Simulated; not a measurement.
# HgZnTe2: results and run times by method

The system is a crystal of composition HgZnTe2. A run at the HSE06 level (8 atoms, 4×2×2 k mesh) finished in 4.0 min, on 4 threads of an Arm Neoverse V1.

Cell: 8 atoms, space group Pmn2_1, edges of 4.472, 8.970 and 6.340 Å, angles of 90°, 31.79 Å³ per atom. Single points with forces, stress and bands on a path, computed with an electronic-structure code. Settings: no spin polarisation. Each one ran with 4 threads of an Arm Neoverse V1.
- PBE (plane waves to 420 eV with PAW; 6×4×4 mesh): 50 s; gap 0.06 eV, pressure 1.4 GPa, largest force 0.015 eV/Å
- r²SCAN (plane waves to 500 eV with PAW; 6×4×4 mesh; also fields on a grid): 52 s; gap 0.46 eV, pressure 0.0 GPa, largest force 0.004 eV/Å
- HSE06 (plane waves to 420 eV with PAW; 4×2×2 mesh): 4.0 min; gap 0.89 eV, pressure 0.3 GPa, largest force 0.130 eV/Å

No ratio to PBE is drawn for r²SCAN or HSE06, since the runs differ in settings.

Starting cell: 8 atoms, space group Pmn2_1, edges of 4.524, 9.071 and 6.419 Å, angles of 90°, 32.92 Å³ per atom. Relaxation of cell and atoms, computed with an electronic-structure code. Settings: plane waves to 500 eV with PAW; a 6×4×4 k mesh; no spin polarisation. r²SCAN took 3.4 min on 4 threads of an Arm Neoverse V1. Result: relaxed volume 31.79 Å³/atom, gap 0.46 eV.

The HSE06 run was launched with `dft run input.yaml --threads 4 --pin off --max-ram 5529MiB --backend cpu --events-out ev --progress --plain --runs-dir out`.

Times are wall-clock times, each measured once on a shared host, where other jobs can slow it. The program was a development build of December 2026, and later builds may differ in speed. Gaps are read on the k mesh, which can miss the band edges. The results hold for the settings shown, and need not be converged.
